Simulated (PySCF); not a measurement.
# How long does PBE0 take for C5H7ClO2?

C5H7ClO2 (SMILES CC=C(Cl)OC(C)=O) has 15 atoms, and is taken here as neutral and with spin multiplicity 1. An NMR calculation at the PBE0/pcSseg-1 level (178 basis functions) needed 18 s in PySCF, on 1 thread of an Arm Neoverse V2.

Neighbour distances: C–Cl 1.73 Å, C–O 1.20 to 1.38 Å, C–C 1.32 to 1.50 Å, C–H 1.08 to 1.09 Å. NMR calculations, run with PySCF 2.14.0 (with in-house routines). Settings: pcSseg-1 (178 functions); density fitting. Each one ran with 1 thread of an Arm Neoverse V2.

| Method | Mean C shielding (ppm) | Mean H shielding (ppm) | HOMO–LUMO gap (eV) | Wall time |
| --- | --- | --- | --- | --- |
| B97-D | 88.6 | 29.38 | 4.64 | 28 s |
| PBE0 | 90.6 | 29.24 | 6.87 | 18 s |

With matching settings and hardware, PBE0 took about 0.64 times as long as B97-D. A ratio under one can come from fewer iterations or a quieter host.

Each time is the wall time of a single run on a host shared with other jobs, which makes it rough. The results hold for the settings shown, and need not be converged.
